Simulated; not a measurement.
# How long does B3LYP take for ZnPH5O2?

ZnPH5O2 has 9 atoms, and is taken here as neutral and with spin multiplicity 1. A geometry optimisation at the B3LYP-D4/def2-SVP level (102 basis functions) needed 23 s, on 2 threads of an Intel Xeon 6975P-C (Granite Rapids).

Neighbour distances at the start: Zn–O 1.78 to 1.79 Å, P–H 1.43 to 1.44 Å, O–H 0.97 Å. No bond of normal length joins ZnH2O2 and PH3, which come within 2.21 Å. Geometry optimisation, run with an electronic-structure code. Settings: def2-SVP (102 functions). B3LYP-D4 took 23 s on 2 threads of an Intel Xeon 6975P-C (Granite Rapids). Result: energy −2273.80405 hartree, dipole 2.59 D.

Neighbour distances at the start: Zn–O 1.78 to 1.79 Å, P–H 1.44 to 1.45 Å, O–H 0.98 Å. No bond of normal length joins ZnH2O2 and PH3, which come within 2.21 Å. Geometry optimisation, computed with an electronic-structure code. Settings: def2-SVP (102 functions). PBE-D4 took 20 s on 2 threads of an Arm Neoverse V1. Result: energy −2273.13188 hartree, dipole 2.68 D.

The B3LYP-D4 run was launched with `dft run input.yaml --threads 2 --pin off --max-ram 3072MiB --backend cpu --events-out ev --progress --plain --runs-dir out`.

Times are wall-clock times, each measured once on a shared host, where other jobs can slow it. The times of the program are those of a development build of December 2026. Unless noted, its times include a search for a lower state from other starts. Results belong to these settings; their convergence is not shown here.
